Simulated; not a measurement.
How long does PBE0 take for C3H9SSb?

C3H9SSb (SMILES C[CH2][Sb]([CH3])[SH]) has 14 atoms, and is taken here as neutral and with spin multiplicity 3, which need not be its ground state. A run at the PBE0/def2-SVPD level (191 basis functions) took 36 s, on 2 threads of an Arm Neoverse V1. Every run below took under a minute.

Neighbour distances include: Sb–S 2.47 Å, C–Sb 2.18 to 2.19 Å, C–C 1.52 Å, S–H 1.35 Å. Single point, computed with an electronic-structure code. Settings: def2-SVPD (191 functions); unrestricted; core potential. PBE0 took 36 s on 2 threads of an Arm Neoverse V1. Result: energy −757.57278 hartree.

Another geometry was used too. Neighbour distances include: Sb–S 2.44 Å, C–Sb 2.17 to 2.19 Å, C–C 1.51 Å, S–H 1.32 Å. Single point, run with an electronic-structure code. Settings: def2-SVP (131 functions); unrestricted; no search from other starts; core potential. r²SCAN-D4 took 7.2 s on 2 threads of an Arm Neoverse V1. Result: energy −757.82990 hartree.

The PBE0/def2-SVPD run was launched with:
    dft run input.yaml --threads 2 --pin off --max-ram 4350MiB --events-out events.jsonl --progress --plain --runs-dir runs

Each time is the wall time of a single run on a shared host, where other jobs can slow it. The program was a development build of December 2026, and later builds may differ in speed. Unless noted, its times include a search for a lower state from other starts. Results belong to these settings; their convergence is not shown here.
